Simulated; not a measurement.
# C5H14GeO at 9 levels of theory: results, times and hardware

C5H14GeO has 21 atoms, and is taken here as neutral and with spin multiplicity 1. A run at the RPA@PBE/def2-TZVP level (318 basis functions) took 16 s, on 4 threads of an Arm Neoverse V1, building on an earlier run. Every run below took under a minute.

Neighbour distances include: Ge–O 1.81 Å, Ge–C 1.95 Å, C–O 1.44 Å, C–C 1.54 Å. Single points, run with an electronic-structure code. Settings: no search from other starts. Hardware for each run: 4 threads of an Arm Neoverse V1.

| Method | Basis | Energy (hartree) | Correlation energy (hartree) | HOMO–LUMO gap (eV) | Dipole (D) | Wall time | Notes |
| --- | --- | --- | --- | --- | --- | --- | --- |
| LDA | def2-TZVP (318 functions) | −2345.71312 | – | 5.65 | – | 3.1 s | started from an earlier run |
| PBE-D4 | def2-TZVP (318 functions) | −2350.64331 | – | 5.80 | 0.49 | 6.5 s | started from an earlier run; also forces |
| r²SCAN-D4 | def2-TZVP (318 functions) | −2351.14630 | – | 6.49 | – | 10 s | started from an earlier run |
| HF | STO-3G (62 functions) | −2320.82948 | – | 19.48 | – | 0.40 s |  |
| B3LYP-D4 | def2-TZVP (318 functions) | −2351.39991 | – | 7.69 | – | 8.5 s | started from an earlier run |
| BHLYP-D4 | def2-TZVP (318 functions) | −2351.14227 | – | 10.41 | – | 9.0 s | started from an earlier run |
| PBE0-D4 | def2-TZVP (318 functions) | −2350.73563 | – | 8.17 | – | 11 s | started from an earlier run |
| MP2 | def2-TZVP (318 functions) | −2349.19417 | −1.35027 | – | – | 11 s | 15 frozen orbitals; started from an earlier run |
| RPA@PBE | def2-TZVP (318 functions) | −2349.96531 | −2.21293 | – | – | 16 s | 15 frozen orbitals; started from an earlier run |

No ratio to PBE-D4/def2-TZVP is drawn for the higher levels, since the runs differ in settings.

The RPA@PBE/def2-TZVP run was launched with `dft run in.yaml --threads 4 --pin off --events-out ev --progress --plain --max-ram 4787MiB`.

Times are wall-clock times, each measured once on a shared host, where other jobs can slow it. The program was a development build of December 2026, and later builds may differ in speed. Results belong to these settings; their convergence is not shown here.
